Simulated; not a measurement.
The cost of calculations on Na8Cl8

Na8Cl8 has 16 atoms, and is taken here with a charge of +1 and with spin multiplicity 2. A run at the PBE0-D4/def2-SVP level (264 basis functions) took 1.8 min, on 4 threads of an Arm Neoverse V2. Every run below took under five minutes.

Neighbour distances: Na–Cl 2.63 to 2.78 Å, Na–Na 3.40 to 3.75 Å. Single points, computed with an electronic-structure code. Settings: def2-SVP (264 functions); unrestricted; no search from other starts. Each one ran with 4 threads of an Arm Neoverse V2.

Method   Energy (hartree)  Wall time  Notes
PBE-D4   −4976.66636       61 s       started from an earlier run
PBE0-D4  −4977.08869       1.8 min

No cost ratio is given, since the runs differ in settings.

The PBE0-D4 run was launched with:
    dft run in.yaml --threads 4 --pin off --events-out ev --progress --plain --max-ram 6963MiB

Each time is the wall time of a single run on a host shared with other jobs, which makes it rough. The program was a development build of December 2026, and later builds may differ in speed. Results belong to these settings; their convergence is not shown here.
